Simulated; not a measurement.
# The cost of calculations on C2H5BBe

C2H5BBe has 9 atoms, and is taken here as neutral and with spin multiplicity 1. A run at the CCSD(T)/def2-TZVP level (142 basis functions) finished in 24 s, on 1 thread of an Arm Neoverse V2. Every run below took under a minute.

Neighbour distances: B–C 1.38 to 1.53 Å, Be–C 1.64 Å, C–H 1.09 to 1.11 Å, Be–H 1.33 Å. Single points, computed with an electronic-structure code. Each one ran with 1 thread of an Arm Neoverse V2.

| Method | Basis | Energy (hartree) | Correlation energy (hartree) | HOMO–LUMO gap (eV) | Dipole (D) | Wall time | Notes |
| --- | --- | --- | --- | --- | --- | --- | --- |
| PBE0 | def2-TZVPD (178 functions) | −118.64577 | – | 5.66 | 2.23 | 4.8 s | also forces |
| CCSD(T) | def2-TZVP (142 functions) | −118.51980 | −0.55167 | – | – | 24 s | 3 frozen orbitals |

No cost ratio is given, since the runs differ in settings.

Another geometry was used too. Neighbour distances: B–C 1.37 to 1.55 Å, Be–C 1.68 Å, C–H 1.08 to 1.09 Å, Be–H 1.28 Å. Single point, computed with an electronic-structure code. Settings: def2-SVP (76 functions); no search from other starts. r²SCAN-D4 took 1.4 s on 1 thread of an Arm Neoverse V2. Result: energy −118.59841 hartree.

The CCSD(T)/def2-TZVP run was launched with `dft run input.yaml --threads 1 --pin off --max-ram 2610MiB --events-out events.jsonl --progress --plain --runs-dir runs`.

Each time is the wall time of a single run on a shared host, where other jobs can slow it. The program was a development build of December 2026, and later builds may differ in speed. Unless noted, its times include a search for a lower state from other starts. The results hold for the settings shown, and need not be converged.
